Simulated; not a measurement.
# The cost of calculations on ScTi2O2

The system is a crystal of composition ScTi2O2. A run at the r²SCAN level (5 atoms, 12×12×12 k mesh) needed 16 s, on 1 thread of an AMD EPYC 9R45 (Zen 5). Every run below took under a minute.

Cell: 5 atoms, space group R-3m, edges of 7.616 Å, angles of 23.1°, 11.92 Å³ per atom. Single points with forces and stress, computed with an electronic-structure code. Settings: a 12×12×12 k mesh; no spin polarisation. Each one ran with 1 thread of an AMD EPYC 9R45 (Zen 5).
- PBE (plane waves to 420 eV with PAW; also bands on a path, DOS, Bader charges, populations and fields on a grid): 54 s; no gap, pressure 0.0 GPa, largest force 0.001 eV/Å
- r²SCAN (plane waves to 500 eV with PAW): 16 s; no gap, pressure −3.1 GPa, largest force 0.171 eV/Å

No cost ratio is given, since the runs differ in settings.

The r²SCAN run was launched with `dft run input.yaml --threads 1 --pin off --max-ram 2560MiB --backend cpu --events-out ev --progress --plain --runs-dir out`.

Times are wall-clock times, each measured once on a host shared with other jobs, which makes it rough. The times of the program are those of a development build of December 2026. Results belong to these settings; their convergence is not shown here.
